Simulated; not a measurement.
# CH3BrCuGa at 3 levels of theory: results, times and hardware

CH3BrCuGa (SMILES [CH3][Cu-][Ga+][Br]) has 7 atoms, and is taken here as neutral and with spin multiplicity 1. A run at the CCSD(T)/def2-SVP level (124 basis functions) needed 50 s, on 2 threads of an Arm Neoverse V1. Every run below took under a minute.

Neighbour distances: Ga–Br 2.30 Å, Cu–Ga 2.27 Å, Cu–C 1.92 Å, C–H 1.10 Å. Single points, run with an electronic-structure code. Each run used 2 threads of an Arm Neoverse V1.
- MP2 (def2-TZVPP, 233 functions; 24 frozen orbitals): 11 s; energy −6175.83471 hartree, correlation energy −1.57048 hartree
- CCSD(T) (def2-SVP, 124 functions; 24 frozen orbitals): 50 s; energy −6174.42489 hartree, correlation energy −0.99980 hartree

No cost ratio is given, since the runs differ in settings.

Another geometry was used too. Neighbour distances: Ga–Br 2.36 Å, Cu–Ga 2.37 Å, Cu–C 1.99 Å, C–H 1.09 Å. Single point, run with an electronic-structure code. Settings: def2-SVP (124 functions); no search from other starts. r²SCAN-D4 took 3.0 s on 2 threads of an Arm Neoverse V1. Result: energy −6178.62853 hartree.

The CCSD(T)/def2-SVP run was launched with `dft run input.yaml --threads 2 --pin off --max-ram 4350MiB --events-out events.jsonl --progress --plain --runs-dir runs`.

Times are wall-clock times, each measured once on a shared host, where other jobs can slow it. The program was a development build of December 2026, and later builds may differ in speed. Unless noted, its times include a search for a lower state from other starts. Results belong to these settings; their convergence is not shown here.
